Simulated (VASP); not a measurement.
# LaRhH3: results and run times by method

The system is a crystal of composition LaRhH3. A run at the r²SCAN level (5 atoms, 9×9×9 k mesh) needed 2.1 min in VASP, with 1 MPI rank on an Intel Xeon Platinum 8259CL (Cascade Lake). Every run below took under ten minutes.

Cell: 5 atoms, space group Pm-3m, edges of 3.717 Å, angles of 90°, 10.27 Å³ per atom. Single points, run with VASP 6.6.1. Settings: a 9×9×9 k mesh.

| Method | Basis | Gap (eV) | Pressure (GPa) | Wall time | Hardware | Notes |
| --- | --- | --- | --- | --- | --- | --- |
| PBEsol+SOC | PAW (H, La, Rh_pv), 500 eV | – | 3.1 | 7.5 min | 1 MPI rank, AMD EPYC (Zen 5) | noncollinear spin; also populations and fields on a grid |
| r²SCAN | PAW (H, La, Rh_pv), 520 eV | none | 7.1 | 2.1 min | 1 MPI rank, Intel Xeon Platinum 8259CL (Cascade Lake) | no spin polarisation |

No ratio is drawn from the two times, since the runs differ in hardware and settings. The time of r²SCAN includes a first step with PBE, which took 28 s.

Each step of the r²SCAN run was launched with `mpirun -np 1 vasp_std > vasp.out`.

Times are wall-clock times, each measured once on a host shared with other jobs, which makes it rough. The results hold for the settings shown, and need not be converged.
